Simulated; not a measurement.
# The cost of calculations on GeH2OF

GeH2OF has 5 atoms, and is taken here with a charge of +1 and with spin multiplicity 1. A run at the CCSD(T)/def2-TZVPP level (138 basis functions) took 33 s, on 2 threads of an Arm Neoverse V2.

Neighbour distances: Ge–O 2.26 Å, O–F 1.41 Å, Ge–H 1.59 Å, O–H 0.98 Å. Single points, computed with an electronic-structure code. Settings: def2-TZVPP (138 functions). Each run used 2 threads of an Arm Neoverse V2.
- PBE-D4: 1.3 s; energy −2252.41814 hartree
- r²SCAN-D4: 3.0 s; energy −2252.80030 hartree
- B3LYP-D4: 1.9 s; energy −2252.94767 hartree
- PBE0-D4: 1.8 s; energy −2252.45505 hartree, HOMO–LUMO gap 4.83 eV
- ωB97M-V: 6.0 s; energy −2252.73479 hartree
- CCSD(T) (11 frozen orbitals): 33 s; energy −2251.21698 hartree, correlation energy −0.75197 hartree

At the same numerical settings on the same kind of machine, r²SCAN-D4 took about 2.3 times as long as PBE-D4, ωB97M-V about 4.6 times and CCSD(T) about 25 times.

The CCSD(T) run was launched with `dft run in.yaml --threads 2 --pin off --events-out ev --progress --plain --max-ram 4352MiB`.

Each time is the wall time of a single run on a host shared with other jobs, which makes it rough. The program was a development build of December 2026, and later builds may differ in speed. Unless noted, its times include a search for a lower state from other starts. Results belong to these settings; their convergence is not shown here.
